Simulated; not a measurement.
# How long does r²SCAN take for GaSiN2H7O?

GaSiN2H7O (SMILES [NH2][GaH][NH][SiH2]O) has 12 atoms, and is taken here as neutral and with spin multiplicity 1. A run at the r²SCAN-D4/def2-SVP level (127 basis functions) needed 3.3 s, on 2 threads of an Arm Neoverse V2. Every run below took under ten seconds.

Neighbour distances include: Ga–N 1.81 to 1.84 Å, Si–O 1.63 Å, Si–N 1.74 Å, Ga–H 1.54 Å. Single points, run with an electronic-structure code. Each one ran with 2 threads of an Arm Neoverse V2.

| Method | Basis | Energy (hartree) | HOMO–LUMO gap (eV) | Wall time | Notes |
| --- | --- | --- | --- | --- | --- |
| r²SCAN-D4 | def2-SVP (127 functions) | −2402.77348 | 5.47 | 3.3 s | no search from other starts |
| HF | STO-3G (49 functions) | −2371.96502 | – | 0.32 s |  |

No ratio is drawn from the two times, since the runs differ in settings.

The r²SCAN-D4/def2-SVP run was launched with `dft run input.yaml --threads 2 --pin off --max-ram 6090MiB --events-out events.jsonl --progress --plain --runs-dir runs`.

Times are wall-clock times, each measured once on a shared host, where other jobs can slow it. The times of the program are those of a development build of December 2026. Unless noted, its times include a search for a lower state from other starts. Results belong to these settings; their convergence is not shown here.
